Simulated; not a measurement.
# What PBE and B3LYP cost for BH2SBr

BH2SBr (SMILES SBBr) has 5 atoms, and is taken here as neutral and with spin multiplicity 1. A geometry optimisation at the B3LYP-D4/def2-SVP level (74 basis functions) needed 10 s, on 1 thread of an AMD EPYC 9R45 (Zen 5). Every run below took under a minute.

Neighbour distances at the start: B–Br 1.99 Å, B–S 1.82 Å, S–H 1.42 Å, B–H 1.18 Å. Geometry optimisations, run with an electronic-structure code. Settings: def2-SVP (74 functions).
- PBE-D4 (unrestricted): 17 s on 2 threads of an Arm Neoverse V1; energy −2997.40219 hartree, dipole 1.54 D
- B3LYP-D4: 10 s on 1 thread of an AMD EPYC 9R45 (Zen 5); energy −2998.05606 hartree, dipole 1.62 D

No ratio is drawn from the two times, since the runs differ in hardware and settings.

The B3LYP-D4 run was launched with `dft run input.yaml --threads 1 --pin off --max-ram 2048MiB --backend cpu --events-out ev --progress --plain --runs-dir out`.

Times are wall-clock times, each measured once on a shared host, where other jobs can slow it. The times of the program are those of a development build of December 2026. Unless noted, its times include a search for a lower state from other starts. The results hold for the settings shown, and need not be converged.
